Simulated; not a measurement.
What PBE and MP2 cost for C2H4BP

C2H4BP has 8 atoms, and is taken here with a charge of +1 and with spin multiplicity 2. A run at the MP2/def2-QZVPP level (361 basis functions) took 66 s, on 2 threads of an Arm Neoverse V1. Every run below took under five minutes.

Neighbour distances include: B–P 1.88 Å, C–C 1.21 Å, B–C 1.50 Å, P–H 1.41 Å. Single points, run with an electronic-structure code. Settings: unrestricted. Each run used 2 threads of an Arm Neoverse V1.

Method     Basis                       Energy (hartree)  Correlation energy (hartree)  Wall time  Notes
PBE-D4     def2-TZVPP (191 functions)  −444.15234        –                             4.7 s
r²SCAN-D4  def2-TZVPP (191 functions)  −444.36180        –                             13 s
B3LYP-D4   def2-TZVPP (191 functions)  −444.48931        –                             7.5 s
PBE0-D4    def2-TZVPP (191 functions)  −444.18619        –                             6.5 s
ωB97M-V    def2-TZVPP (191 functions)  −444.36940        –                             29 s
B2PLYP     def2-TZVPP (191 functions)  −444.22875        –                             16 s       8 frozen orbitals
MP2        def2-TZVPP (191 functions)  −443.66574        −0.50701                      11 s       8 frozen orbitals
MP2        def2-QZVPP (361 functions)  −443.71423        −0.54143                      66 s       8 frozen orbitals

No ratio to PBE-D4/def2-TZVPP is drawn for the higher levels, because of different settings or searches for a lower state.

The MP2/def2-QZVPP run was launched with:
    dft run in.yaml --threads 2 --pin off --events-out ev --progress --plain --max-ram 4352MiB

Each time is the wall time of a single run on a host shared with other jobs, which makes it rough. The program was a development build of December 2026, and later builds may differ in speed. Unless noted, its times include a search for a lower state from other starts. Results belong to these settings; their convergence is not shown here.
